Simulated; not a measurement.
# What PBE and r²SCAN cost for TlBr3

The system is a crystal of composition TlBr3. A run at the r²SCAN level (4 atoms, 6×6×6 k mesh) took 26 s, on 1 thread of an Arm Neoverse V1.

Starting cell: 8 atoms, space group Cmmm, edges of 7.756, 7.756 and 8.675 Å, angles of 90°, 90° and 134.9°, 46.23 Å³ per atom. Relaxation of cell and atoms, computed with an electronic-structure code. Settings: plane waves to 420 eV with PAW; a 6×6×4 k mesh; no spin polarisation. PBE took 10 min on 1 thread of an Arm Neoverse V1. Result: relaxed volume 57.26 Å³/atom, gap 1.24 eV.

Another cell: 4 atoms, space group Cmmm, edges of 6.234, 6.234 and 5.193 Å, angles of 90°, 90° and 93.8°, 50.35 Å³ per atom. Single point with forces and stress, run with an electronic-structure code. Settings: plane waves to 500 eV with PAW; a 6×6×6 k mesh; no spin polarisation. r²SCAN took 26 s on 1 thread of an Arm Neoverse V1. Result: gap 1.18 eV, pressure −0.4 GPa, largest force 0.040 eV/Å.

The r²SCAN run was launched with `dft run input.yaml --threads 1 --pin off --max-ram 2560MiB --backend cpu --events-out ev --progress --plain --runs-dir out`.

Times are wall-clock times, each measured once on a host shared with other jobs, which makes it rough. The program was a development build of December 2026, and later builds may differ in speed. Gaps are read on the k mesh, which can miss the band edges. The results hold for the settings shown, and need not be converged.
